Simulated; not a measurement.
CBLiO: results and run times by method

CBLiO (SMILES [Li][O][B-]#[C+]) has 4 atoms, and is taken here as neutral and with spin multiplicity 3, which need not be its ground state. A run at the CCSD(T)/def2-TZVPP level (112 basis functions) finished in 15 s, on 1 thread of an Arm Neoverse V2.

Neighbour distances: B–O 1.27 Å, B–C 1.49 Å, Li–O 1.67 Å. Single points, run with an electronic-structure code. Settings: unrestricted. Each one ran with 1 thread of an Arm Neoverse V2.

Method   Basis                       Energy (hartree)  Correlation energy (hartree)  Dipole (D)  Wall time  Notes
PBE0     def2-TZVPD (131 functions)  −145.49184        –                             12.42       4.8 s      also forces
CCSD(T)  def2-TZVPP (112 functions)  −145.37562        −0.49164                      –           15 s       3 frozen orbitals

No cost ratio is given, since the runs differ in settings.

The CCSD(T)/def2-TZVPP run was launched with:
    dft run input.yaml --threads 1 --pin off --max-ram 2610MiB --events-out events.jsonl --progress --plain --runs-dir runs

Each time is the wall time of a single run on a host shared with other jobs, which makes it rough. The times of the program are those of a development build of December 2026. Unless noted, its times include a search for a lower state from other starts. Results belong to these settings; their convergence is not shown here.
